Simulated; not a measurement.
# Timings for Al2H6O2: PBE0 and B3LYP

Al2H6O2 has 10 atoms, and is taken here as neutral and with spin multiplicity 1. A geometry optimisation at the B3LYP-D4/def2-SVP level (94 basis functions) finished in 27 s, on 2 threads of an Arm Neoverse V1. Every run below took under a minute.

Neighbour distances at the start: Al–O 1.70 to 1.76 Å, Al–H 1.59 Å, O–H 0.97 to 0.99 Å. No bond of normal length joins Al2H4O and H2O, which come within 2.21 Å. Geometry optimisation, computed with an electronic-structure code. Settings: 6-31G* (80 functions). PBE0 took 28 s on 1 thread of an Intel Xeon 6975P-C (Granite Rapids). Result: energy −638.57296 hartree, dipole 3.48 D.

Neighbour distances at the start: Al–O 1.70 to 1.76 Å, Al–H 1.58 Å, O–H 0.97 to 0.99 Å. No bond of normal length joins Al2H4O and H2O, which come within 2.21 Å. Geometry optimisation, computed with an electronic-structure code. Settings: def2-SVP (94 functions). B3LYP-D4 took 27 s on 2 threads of an Arm Neoverse V1. Result: energy −638.80906 hartree, dipole 3.88 D.

The B3LYP-D4/def2-SVP run was launched with `dft run input.yaml --threads 2 --pin off --max-ram 3072MiB --backend cpu --events-out ev --progress --plain --runs-dir out`.

Each time is the wall time of a single run on a host shared with other jobs, which makes it rough. The program was a development build of December 2026, and later builds may differ in speed. Unless noted, its times include a search for a lower state from other starts. The results hold for the settings shown, and need not be converged.
